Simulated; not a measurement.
# The cost of calculations on GaH3O2Cl

GaH3O2Cl (SMILES [OH][Ga]([OH2+])[Cl]) has 7 atoms, and is taken here with a charge of +1 and with spin multiplicity 1. A run at the CCSD(T)/def2-TZVP level (165 basis functions) needed 2.1 min, on 2 threads of an AMD EPYC (Zen 3).

Neighbour distances: Ga–Cl 2.07 Å, Ga–O 1.72 to 1.98 Å, O–H 0.97 to 0.98 Å. Single points, computed with an electronic-structure code. Hardware for each run: 2 threads of an AMD EPYC (Zen 3).

| Method | Basis | Energy (hartree) | Correlation energy (hartree) | HOMO–LUMO gap (eV) | Wall time | Notes |
| --- | --- | --- | --- | --- | --- | --- |
| PBE0 | def2-TZVPD (207 functions) | −2536.65308 | – | 7.38 | 23 s | also forces |
| CCSD(T) | def2-TZVP (165 functions) | −2535.08164 | −0.92223 | – | 2.1 min | 16 frozen orbitals |

No ratio is drawn from the two times, since the runs differ in settings.

Another geometry was used too. Neighbour distances: Ga–Cl 2.06 Å, Ga–O 1.72 to 2.03 Å, O–H 0.96 to 0.97 Å. Single point, computed with an electronic-structure code. Settings: def2-SVP (93 functions); no search from other starts. r²SCAN-D4 took 4.2 s on 2 threads of an AMD EPYC (Zen 3). Result: energy −2536.51828 hartree.

The CCSD(T)/def2-TZVP run was launched with `dft run input.yaml --threads 2 --pin off --max-ram 4350MiB --events-out events.jsonl --progress --plain --runs-dir runs`.

Each time is the wall time of a single run on a host shared with other jobs, which makes it rough. The times of the program are those of a development build of December 2026. Unless noted, its times include a search for a lower state from other starts. Results belong to these settings; their convergence is not shown here.
